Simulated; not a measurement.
# How long does r²SCAN take for Ga5As3P2?

The system is a crystal of composition Ga5As3P2. A run at the r²SCAN level (10 atoms, 10×10×10 k mesh) needed 11 min, on 4 threads of an Intel Xeon Platinum 8259CL (Cascade Lake).

Cell: 10 atoms, space group I-4m2, edges of 14.416 Å, angles of 164.1°, 164.1° and 22.6°, 22.52 Å³ per atom. Single points with forces and stress, computed with an electronic-structure code. Settings: no spin polarisation. Hardware for each run: 4 threads of an Intel Xeon Platinum 8259CL (Cascade Lake).

| Method | Basis | k mesh | Gap (eV) | Pressure (GPa) | Largest force (eV/Å) | Wall time | Notes |
| --- | --- | --- | --- | --- | --- | --- | --- |
| PBE | PAW, 420 eV | 6×6×6 | 0.67 | 0.0 | 0.003 | 16 s |  |
| PBEsol | PAW, 420 eV | 10×10×10 | 0.60 | −2.9 | 0.025 | 6.6 min | also bands on a path, DOS, Bader charges, populations and fields on a grid |
| r²SCAN | PAW, 500 eV | 10×10×10 | 1.15 | −2.6 | 0.055 | 11 min | also bands on a path, DOS, Bader charges, populations and fields on a grid |

No ratio to PBE is drawn for r²SCAN, since the runs differ in settings.

The r²SCAN run was launched with `dft run input.yaml --threads 4 --pin off --max-ram 8192MiB --backend cpu --events-out ev --progress --plain --runs-dir out`.

Times are wall-clock times, each measured once on a host shared with other jobs, which makes it rough. The times of the program are those of a development build of December 2026. Gaps are read on the k mesh, which can miss the band edges. Results belong to these settings; their convergence is not shown here.
